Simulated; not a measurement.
The cost of calculations on NaMgH

NaMgH has 3 atoms, and is taken here with a charge of +1 and with spin multiplicity 2. A run at the CCSD(T)/def2-QZVPP level (151 basis functions) finished in 5.5 s, on 4 threads of an Arm Neoverse V1. Every run below took under a minute.

Neighbour distances: Na–Mg 3.21 Å, Mg–H 1.79 Å, Na–H 2.30 Å. Single points, run with an electronic-structure code. Settings: def2-QZVPP (151 functions); unrestricted.

Method   Energy (hartree)  Correlation energy (hartree)  Wall time  Hardware                    Notes
BLYP     −362.75476        –                             6.5 s      1 thread, Arm Neoverse V1
PBE      −362.50358        –                             6.0 s      1 thread, Arm Neoverse V1
B97M-V   −362.67028        –                             16 s       1 thread, Arm Neoverse V1
r²SCAN   −362.69249        –                             10 s       1 thread, Arm Neoverse V1
HF       −361.86007        –                             2.2 s      1 thread, Arm Neoverse V1
B3LYP    −362.78403        –                             6.0 s      1 thread, Arm Neoverse V1
PBE0     −362.53925        –                             4.9 s      1 thread, Arm Neoverse V1
ωB97M-V  −362.71241        –                             20 s       1 thread, Arm Neoverse V1
B2PLYP   −362.51517        –                             7.5 s      1 thread, Arm Neoverse V1   10 frozen orbitals
CCSD(T)  −361.90227        −0.04218                      5.5 s      4 threads, Arm Neoverse V1  10 frozen orbitals

No ratio to PBE is drawn for the higher levels, because of different hardware or searches for a lower state.

The CCSD(T) run was launched with:
    dft run in.yaml --threads 4 --pin off --events-out ev --progress --plain --max-ram 9574MiB

Each time is the wall time of a single run on a host shared with other jobs, which makes it rough. The program was a development build of December 2026, and later builds may differ in speed. Unless noted, its times include a search for a lower state from other starts. Results belong to these settings; their convergence is not shown here.
